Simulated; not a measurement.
# The cost of calculations on SnSiPH3

SnSiPH3 (SMILES P[Si]#[SnH]) has 6 atoms, and is taken here as neutral and with spin multiplicity 1. A run at the r²SCAN-D4/def2-SVP level (77 basis functions) took 2.3 s, on 1 thread of an Intel Xeon Platinum 8259CL (Cascade Lake).

Neighbour distances: Sn–Si 2.62 Å, Si–P 2.30 Å, Sn–H 1.83 Å, P–H 1.38 to 1.40 Å. Single points, run with an electronic-structure code. Each run used 1 thread of an Intel Xeon Platinum 8259CL (Cascade Lake).
- r²SCAN-D4 (def2-SVP, 77 functions; no search from other starts; core potential): 2.3 s; energy −846.70660 hartree, HOMO–LUMO gap 1.56 eV
- HF (STO-3G, 48 functions): 1.0 s; energy −6587.44048 hartree

No cost ratio is given, since the runs differ in settings.

The r²SCAN-D4/def2-SVP run was launched with `dft run input.yaml --threads 1 --pin off --max-ram 2610MiB --events-out events.jsonl --progress --plain --runs-dir runs`.

Each time is the wall time of a single run on a shared host, where other jobs can slow it. The program was a development build of December 2026, and later builds may differ in speed. Unless noted, its times include a search for a lower state from other starts. The results hold for the settings shown, and need not be converged.
